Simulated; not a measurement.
Li3Cl3 at 3 levels of theory: results, times and hardware

Li3Cl3 has 6 atoms, and is taken here with a charge of −1 and with spin multiplicity 2. A run at the PBE0-D4/def2-TZVPD level (189 basis functions) needed 7.0 s, on 4 threads of an Arm Neoverse V2, building on an earlier run. Every run below took under ten seconds.

Neighbour distances: Li–Cl 2.18 Å. Single points, computed with an electronic-structure code. Settings: def2-TZVPD (189 functions); unrestricted; no search from other starts; started from an earlier run. Each run used 4 threads of an Arm Neoverse V2.

Method     Energy (hartree)  Wall time
PBE-D4     −1402.93620       3.8 s
r²SCAN-D4  −1403.46317       9.0 s
PBE0-D4    −1403.05879       7.0 s

No ratio to PBE-D4 is drawn for r²SCAN-D4 or PBE0-D4, because of a start from an earlier run. The highest filled level lies above zero in at least one run, where the extra charge is then held only by the finite basis.

The PBE0-D4 run was launched with:
    dft run in.yaml --threads 4 --pin off --events-out ev --progress --plain --max-ram 3916MiB

Times are wall-clock times, each measured once on a shared host, where other jobs can slow it. The times of the program are those of a development build of December 2026. The results hold for the settings shown, and need not be converged.
